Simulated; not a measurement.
C2H3LiMgSi at 2 levels of theory: results, times and hardware

C2H3LiMgSi has 8 atoms, and is taken here as neutral and with spin multiplicity 1. A run at the r²SCAN-D4/def2-SVP level (88 basis functions) finished in 2.3 s, on 2 threads of an Intel Xeon Platinum 8259CL (Cascade Lake). Every run below took under ten seconds.

Neighbour distances include: Mg–Si 2.46 Å, Si–C 1.77 Å, Mg–C 2.44 Å, Li–Si 2.62 Å. Single points, run with an electronic-structure code. Each one ran with 2 threads of an Intel Xeon Platinum 8259CL (Cascade Lake).

Method     Basis                    Energy (hartree)  Wall time  Notes
r²SCAN-D4  def2-SVP (88 functions)  −574.63281        2.3 s      no search from other starts
HF         STO-3G (36 functions)    −566.41704        0.22 s

No cost ratio is given, since the runs differ in settings.

The r²SCAN-D4/def2-SVP run was launched with:
    dft run input.yaml --threads 2 --pin off --max-ram 4350MiB --events-out events.jsonl --progress --plain --runs-dir runs

Times are wall-clock times, each measured once on a shared host, where other jobs can slow it. The program was a development build of December 2026, and later builds may differ in speed. Unless noted, its times include a search for a lower state from other starts. Results belong to these settings; their convergence is not shown here.
